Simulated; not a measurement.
# The cost of calculations on PaCeO4

The system is a periodic cell of composition PaCeO4. A run at the r²SCAN level (6 atoms, 5×5×4 k mesh) finished in 16 s, on 8 threads of an Arm Neoverse N1. Every run below took under five minutes.

Cell: 6 atoms, edges of 3.869, 3.871 and 5.620 Å, angles of 89.9°, 90° and 90°, 14.03 Å³ per atom. Single point with forces, stress and populations, computed with an electronic-structure code. Settings: plane waves to 420 eV with PAW; a 5×5×4 k mesh; spin-polarised. PBE+U (U = 4 eV on Ce) took 96 s on 4 threads of an Intel Xeon Platinum 8488C (Sapphire Rapids). Result: gap 1.03 eV, pressure 0.0 GPa, net moment 1.00 μB.

Another cell: 6 atoms, space group P4/mmm, edges of 3.856, 3.856 and 5.532 Å, angles of 90°, 13.71 Å³ per atom. Single point with forces, stress and populations, run with an electronic-structure code. Settings: plane waves to 500 eV with PAW; a 5×5×4 k mesh; spin-polarised. r²SCAN took 16 s on 8 threads of an Arm Neoverse N1. Result: no gap, pressure −1.3 GPa, net moment 0.92 μB.

The r²SCAN run was launched with `dft run input.yaml --threads 8 --pin off --max-ram 12288MiB --backend cpu --events-out ev --progress --plain --runs-dir out`.

Times are wall-clock times, each measured once on a shared host, where other jobs can slow it. The program was a development build of December 2026, and later builds may differ in speed. Gaps are read on the k mesh, which can miss the band edges. Some runs may not have reached the lowest state. The results hold for the settings shown, and need not be converged.
